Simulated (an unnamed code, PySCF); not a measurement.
How long does MP2 take for C2H6BFN2?

C2H6BFN2 (SMILES C=C(F)B(N)N) has 12 atoms, and is taken here as neutral and with spin multiplicity 1. A run at the MP2/def2-TZVPP level (270 basis functions) needed 11 s in the unnamed code, on 2 threads of an Intel Xeon at 2.7 GHz.

Neighbour distances include: C–F 1.35 Å, C–C 1.33 Å, B–N 1.41 Å, B–C 1.59 Å. NMR calculations, computed with PySCF 2.14.0 (with in-house routines). Settings: pcSseg-2 (300 functions); density fitting. Each one ran with 1 thread of an Arm Neoverse V1.

Method   Mean C shielding (ppm)  Mean H shielding (ppm)  HOMO–LUMO gap (eV)
KT2      45.9                    28.05                   4.64
PBE      34.6                    27.98                   4.56
B3LYP    32.3                    28.18                   6.39
PBE0     37.4                    27.99                   6.85
ωB97X-D  36.3                    28.10                   10.56

Another geometry was used too. Neighbour distances include: C–F 1.36 Å, C–C 1.34 Å, B–N 1.41 to 1.42 Å, B–C 1.59 Å. Single points, computed with the unnamed code. Each one ran with 2 threads of an Intel Xeon at 2.7 GHz.

Method   Basis                       Energy (hartree)  Correlation energy (hartree)  Wall time  Notes
MP2      def2-TZVPP (270 functions)  −313.54489        −1.08826                      11 s       6 frozen orbitals
CCSD(T)  def2-SVP (114 functions)    −313.02473        −0.93835                      18 s       6 frozen orbitals

No cost ratio is given, since the runs differ in settings.

Another geometry was used too. Neighbour distances include: C–F 1.37 Å, C–C 1.33 Å, B–N 1.40 Å, B–C 1.58 Å. Single point, run with the unnamed code. Settings: def2-SVP (114 functions); no search from other starts. r²SCAN-D4 took 2.3 s on 2 threads of an Intel Xeon at 2.7 GHz. Result: energy −313.68651 hartree.

The MP2/def2-TZVPP run was launched with:
    dft run input.yaml --threads 2 --pin off --max-ram 4350MiB --events-out events.jsonl --progress --plain --runs-dir runs

Times are wall-clock times, each measured once on a host shared with other jobs, which makes it rough. The times of the unnamed code are those of a development build of December 2026. Unless noted, its times include a search for a lower state from other starts. Results belong to these settings; their convergence is not shown here.
